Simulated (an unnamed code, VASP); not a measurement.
# Cd6Zn4Te10: results and run times by method

The system is an interface cell of composition Cd6Zn4Te10. A run at the HSE06 level (20 atoms, 4×4×1 k mesh) took 23 s in the unnamed code, on one NVIDIA GB200 GPU and 8 threads of an Arm Neoverse V2.

Cell: 20 atoms, edges of 4.289, 4.289 and 33.234 Å, angles of 90°. Single point with forces, populations and analysis of states, computed with the unnamed code. Settings: plane waves to 420 eV with PAW; a 4×4×1 k mesh; no spin polarisation. HSE06 took 23 s on one NVIDIA GB200 GPU and 8 threads of an Arm Neoverse V2. Result: gap 1.73 eV, largest force 0.037 eV/Å.

The cell is the same as above. Single point with forces, stress and fields on a grid, computed with VASP 6.6.1. Settings: plane waves to 400 eV with PAW (Cd, Te, Zn); a 6×6×1 k mesh; no spin polarisation; PBEsol. Result: gap 0.72 eV, largest force 0.012 eV/Å.

The HSE06 run was launched with `dft run in.yaml --threads 8 --pin off --max-ram 118750MiB --runs-dir r --events-out ev --progress --plain --backend cuda --devices 0, --max-vram 170GiB`.

Each time is the wall time of a single run on a host shared with other jobs, which makes it rough. Other jobs may have used the GPU too. The unnamed code was a development build of December 2026, and later builds may differ in speed. Gaps lie between the cell's highest filled and lowest empty level on the k mesh. Results belong to these settings; their convergence is not shown here.
